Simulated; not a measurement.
# The cost of calculations on ZnSe

The system is a periodic cell of composition ZnSe. A run at the HSE06 level (54 atoms, 1×1×1 shifted k mesh) took 91 s, on one NVIDIA H100 GPU and 2 threads of an AMD EPYC 7R13 (Zen 3). Every run below took under five minutes.

Cell: 54 atoms, space group F-43m, edges of 12.017 Å, angles of 60°, 22.72 Å³ per atom. Single points with forces, computed with an electronic-structure code. Settings: a 1×1×1 shifted k mesh; no spin polarisation. Each run used one NVIDIA H100 GPU and 2 threads of an AMD EPYC 7R13 (Zen 3).

| Method | Basis | Gap (eV) | Pressure (GPa) | Largest force (eV/Å) | Wall time | Notes |
| --- | --- | --- | --- | --- | --- | --- |
| PBE | PAW (an earlier set), 420 eV | 1.95 | – | 0.049 | 5.1 s |  |
| r²SCAN | PAW (an earlier set), 500 eV | 2.47 | 0.7 | 0.050 | 3.6 s | also stress |
| HSE06 | PAW (an earlier set), 420 eV | 3.12 | 1.8 | 0.041 | 91 s | also stress |

No ratio to PBE is drawn for r²SCAN or HSE06, since the runs differ in settings. From PBE to HSE06 the gap goes from 1.95 to 3.12 eV.

Times are wall-clock times, each measured once on a host shared with other jobs, which makes it rough. Other jobs may have used the GPU too. The program was a development build of December 2026, and later builds may differ in speed. Gaps are read on the k mesh, which can miss the band edges. Results belong to these settings; their convergence is not shown here.
